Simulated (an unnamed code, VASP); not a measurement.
What PBE and HSE06 cost for Zr8CuO16

The system is a supercell of composition Zr8CuO16 with a charge of +1 per cell. A run at the HSE06 level (25 atoms, 1×1×1 shifted k mesh) needed 11 s in the unnamed code, on 8 threads of an Intel Xeon Platinum 8488C (Sapphire Rapids), building on an earlier run.

Cell: 25 atoms, edges of 7.358 Å, angles of 121°, 121° and 88.2°, 11.08 Å³ per atom. Single points with forces, run with the unnamed code. Settings: a 1×1×1 shifted k mesh; no spin polarisation. Each run used 8 threads of an Intel Xeon Platinum 8488C (Sapphire Rapids).

Method  Basis                         Gap (eV)  Largest force (eV/Å)  Wall time  Notes
PBE     PAW (an earlier set), 550 eV  3.49      0.002                 2.3 s
r²SCAN  PAW (an earlier set), 500 eV  3.81      0.143                 3.1 s
HSE06   PAW (an earlier set), 420 eV  5.33      0.148                 11 s       started from an earlier run; also populations and analysis of states

No ratio to PBE is drawn for r²SCAN or HSE06, since the runs differ in settings.

Cell: 25 atoms, edges of 7.358 Å, angles of 121°, 121° and 88.2°, 11.08 Å³ per atom. Its atoms' positions may differ from those above. Single point with forces and stress, computed with VASP 6.6.1. Settings: plane waves to 520 eV with PAW (Cu, O, Zr_sv); a 1×1×1 k mesh; no spin polarisation; PBE0 (PRECFOCK = Fast). Result: largest force 0.164 eV/Å.

The HSE06 run was launched with:
    dft run input.yaml --threads 8 --pin off --max-ram 18841MiB --backend cpu --events-out ev --progress --plain --runs-dir out

Times are wall-clock times, each measured once on a shared host, where other jobs can slow it. The unnamed code was a development build of December 2026, and later builds may differ in speed. Gaps lie between the cell's highest filled and lowest empty level on the k mesh. The 1×1×1 mesh is coarse, and a denser one would cost more. The results hold for the settings shown, and need not be converged.
